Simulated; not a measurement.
# The cost of calculations on C4H4S

C4H4S (SMILES S=C1C=CC1) has 9 atoms, and is taken here as neutral and with spin multiplicity 1. A run at the CCSD(T)/def2-SVP level (94 basis functions) took 9.0 s, on 2 threads of an Arm Neoverse V1.

Neighbour distances: C–S 1.61 Å, C–C 1.36 to 1.54 Å, C–H 1.09 to 1.10 Å. Single points, computed with an electronic-structure code. Each one ran with 2 threads of an Arm Neoverse V1.

| Method | Basis | Energy (hartree) | Correlation energy (hartree) | Wall time | Notes |
| --- | --- | --- | --- | --- | --- |
| MP2 | def2-TZVPP (222 functions) | −552.12013 | −0.79882 | 8.4 s | 9 frozen orbitals |
| CCSD(T) | def2-SVP (94 functions) | −551.73180 | −0.71997 | 9.0 s | 9 frozen orbitals |

No cost ratio is given, since the runs differ in settings.

Another geometry was used too. Neighbour distances: C–S 1.61 Å, C–C 1.35 to 1.53 Å, C–H 1.07 to 1.09 Å. Single point, run with an electronic-structure code. Settings: def2-SVP (94 functions); no search from other starts. r²SCAN-D4 took 1.7 s on 2 threads of an Arm Neoverse V1. Result: energy −552.58842 hartree.

The CCSD(T)/def2-SVP run was launched with `dft run input.yaml --threads 2 --pin off --max-ram 4350MiB --events-out events.jsonl --progress --plain --runs-dir runs`.

Times are wall-clock times, each measured once on a shared host, where other jobs can slow it. The program was a development build of December 2026, and later builds may differ in speed. Unless noted, its times include a search for a lower state from other starts. The results hold for the settings shown, and need not be converged.
